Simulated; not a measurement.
# What PBE and full CI cost for MgGeH

MgGeH has 3 atoms, and is taken here with a charge of +1 and with spin multiplicity 3, which need not be its ground state. A run at the full CI/6-31G level (44 basis functions) took 12 s, on 1 thread of an Arm Neoverse V2.

Neighbour distances: Mg–Ge 2.49 Å, Ge–H 1.55 Å. Single points, run with an electronic-structure code.

| Method | Basis | Energy (hartree) | Correlation energy (hartree) | Wall time | Hardware | Notes |
| --- | --- | --- | --- | --- | --- | --- |
| PBE | cc-pVDZ (50 functions) | −2276.86821 | – | 8.0 s | 1 thread, AMD EPYC 7R13 (Zen 3) | unrestricted |
| r²SCAN | cc-pVDZ (50 functions) | −2277.26981 | – | 14 s | 1 thread, AMD EPYC 7R13 (Zen 3) | unrestricted |
| HF | cc-pVDZ (50 functions) | −2275.24085 | – | 4.2 s | 1 thread, AMD EPYC 7R13 (Zen 3) | unrestricted |
| B3LYP | cc-pVDZ (50 functions) | −2277.37476 | – | 12 s | 1 thread, AMD EPYC 7R13 (Zen 3) | unrestricted |
| HSE06 | cc-pVDZ (50 functions) | −2276.93644 | – | 14 s | 1 thread, AMD EPYC 7R13 (Zen 3) | unrestricted |
| PBE0 | cc-pVDZ (50 functions) | −2276.94077 | – | 11 s | 1 thread, AMD EPYC 7R13 (Zen 3) | unrestricted |
| B2PLYP | cc-pVDZ (50 functions) | −2276.77629 | – | 7.5 s | 1 thread, AMD EPYC 7R13 (Zen 3) | 19 frozen orbitals; unrestricted |
| MP2 | def2-mTZVP (53 functions) | −2275.31865 | −0.06198 | 3.4 s | 1 thread, Arm Neoverse V2 | 19 frozen orbitals; restricted open-shell; also forces |
| RPA@PBE | cc-pVDZ (50 functions) | −2275.39369 | −0.18679 | 11 s | 1 thread, AMD EPYC 7R13 (Zen 3) | 19 frozen orbitals; unrestricted |
| CCSD(T) | cc-pVDZ (50 functions) | −2275.32846 | −0.08761 | 7.0 s | 1 thread, AMD EPYC 7R13 (Zen 3) | 19 frozen orbitals; unrestricted |
| CCSDT(Q) | cc-pVDZ (50 functions) | −2275.32916 | −0.08831 | 13 s | 1 thread, AMD EPYC 7R13 (Zen 3) | 19 frozen orbitals; unrestricted |
| CCSDTQ | cc-pVDZ (50 functions) | −2275.32918 | −0.08832 | 15 s | 1 × NVIDIA H100 + 2 threads, AMD EPYC 7R13 (Zen 3) | 19 frozen orbitals; unrestricted |
| full CI | 6-31G (44 functions) | −2274.96469 | – | 12 s | 1 thread, Arm Neoverse V2 | 19 frozen orbitals; restricted open-shell |

No ratio to PBE/cc-pVDZ is drawn for the higher levels, because of different hardware or settings or searches for a lower state. CCSDTQ/cc-pVDZ lies 0.72 millihartree below CCSD(T)/cc-pVDZ. A busy host probably lengthened the runs of HF/cc-pVDZ and CCSDTQ/cc-pVDZ.

The full CI/6-31G run was launched with `dft run in.yaml --threads 1 --pin off --events-out ev --progress --plain --max-ram 2393MiB`.

Each time is the wall time of a single run on a host shared with other jobs, which makes it rough. Other jobs may have used the GPU too. The program was a development build of December 2026, and later builds may differ in speed. Unless noted, its times include a search for a lower state from other starts. Results belong to these settings; their convergence is not shown here.
